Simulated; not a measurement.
# Timings for Ga6N7H20: PBE, RPA@PBE and more

Ga6N7H20 has 33 atoms, and is taken here with a charge of +1 and with spin multiplicity 1. A run at the RPA@PBE/def2-SVP level (390 basis functions) took 15 s, on one NVIDIA H100 GPU and 2 threads of an AMD EPYC 7R13 (Zen 3), building on an earlier run. Every run below took under a minute.

Neighbour distances: Ga–N 1.93 to 2.04 Å, Ga–H 1.55 to 1.58 Å, N–H 1.03 Å. Single points, run with an electronic-structure code. Settings: no search from other starts. Each run used one NVIDIA H100 GPU and 2 threads of an AMD EPYC 7R13 (Zen 3).

| Method | Basis | Energy (hartree) | Correlation energy (hartree) | HOMO–LUMO gap (eV) | Wall time | Notes |
| --- | --- | --- | --- | --- | --- | --- |
| PBE-D4 | def2-SVP (390 functions) | −11940.65796 | – | 5.03 | 14 s | started from an earlier run |
| r²SCAN-D4 | def2-TZVP (625 functions) | −11944.54458 | – | 5.56 | 20 s | density fitting; started from an earlier run; also forces |
| HF | STO-3G (163 functions) | −11793.67465 | – | 13.28 | 11 s |  |
| PBE0-D4 | def2-SVP (390 functions) | −11940.95045 | – | 7.15 | 14 s | started from an earlier run |
| MP2 | def2-SVP (390 functions) | −11933.28466 | −2.56119 | – | 13 s | 61 frozen orbitals; started from an earlier run |
| RPA@PBE | def2-SVP (390 functions) | −11934.37336 | −3.87036 | – | 15 s | 61 frozen orbitals; started from an earlier run |

No ratio to PBE-D4/def2-SVP is drawn for the higher levels, because of different settings or a start from an earlier run.

The RPA@PBE/def2-SVP run was launched with `dft run in.yaml --threads 2 --pin off --events-out ev --progress --plain --max-ram 32768MiB --backend cuda --devices 0, --max-vram 18GiB`.

Times are wall-clock times, each measured once on a shared host, where other jobs can slow it. Other jobs may have used the GPU too. The times of the program are those of a development build of December 2026. Results belong to these settings; their convergence is not shown here.
